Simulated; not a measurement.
# What HF and r²SCAN cost for COS2Te

COS2Te (SMILES O=C1[Te]S1=S) has 5 atoms, and is taken here as neutral and with spin multiplicity 1. A run at the r²SCAN-D4/def2-SVP level (90 basis functions) needed 4.5 s, on 1 thread of an Arm Neoverse V1. Every run below took under ten seconds.

Neighbour distances include: Te–S 2.63 Å, C–Te 2.07 Å, S–S 1.92 Å, C–S 1.86 Å. Single points, run with an electronic-structure code. Each one ran with 1 thread of an Arm Neoverse V1.
- r²SCAN-D4 (def2-SVP, 90 functions; no search from other starts; core potential): 4.5 s; energy −1177.35670 hartree
- HF (STO-3G, 55 functions): 1.2 s; energy −7444.60925 hartree

No cost ratio is given, since the runs differ in settings.

The r²SCAN-D4/def2-SVP run was launched with `dft run input.yaml --threads 1 --pin off --max-ram 2610MiB --events-out events.jsonl --progress --plain --runs-dir runs`.

Times are wall-clock times, each measured once on a host shared with other jobs, which makes it rough. The program was a development build of December 2026, and later builds may differ in speed. Unless noted, its times include a search for a lower state from other starts. The results hold for the settings shown, and need not be converged.
